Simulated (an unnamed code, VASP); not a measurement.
# The cost of calculations on Na2SrTe2

The system is a crystal of composition Na2SrTe2. A relaxation of cell and atoms at the r²SCAN+rVV10 level (5 atoms, 6×6×4 k mesh) needed 45 min in VASP, with 1 MPI rank on an Intel Xeon.

Starting cell: 5 atoms, space group P-3m1, edges of 4.910, 4.910 and 7.931 Å, angles of 90°, 90° and 120°, 33.11 Å³ per atom. Relaxation of cell and atoms, run with VASP 6.6.1. Settings: plane waves to 550 eV with PAW (Na_pv, Sr_sv, Te); a 6×6×4 k mesh; no spin polarisation. r²SCAN+rVV10 took 45 min with 1 MPI rank on an Intel Xeon. Result: relaxed volume 33.59 Å³/atom, gap 2.94 eV.

The time of r²SCAN+rVV10 includes a first relaxation with PBE, which took 7.9 min.

Starting cell: 10 atoms, space group P1, edges of 4.881, 9.730 and 7.947 Å, angles of 90.2°, 90.6° and 119.6°, 32.82 Å³ per atom. Relaxation of cell and atoms, computed with the unnamed code. Settings: plane waves to 420 eV with PAW; a 4×4×2 k mesh; no spin polarisation; PBEsol. Result: relaxed volume 33.12 Å³/atom, gap 2.26 eV.

Each step of the r²SCAN+rVV10 run was launched with `mpirun -np 1 vasp_std > vasp.out`.

Times are wall-clock times, each measured once on a shared host, where other jobs can slow it. Gaps are read on the k mesh, which can miss the band edges. The results hold for the settings shown, and need not be converged.
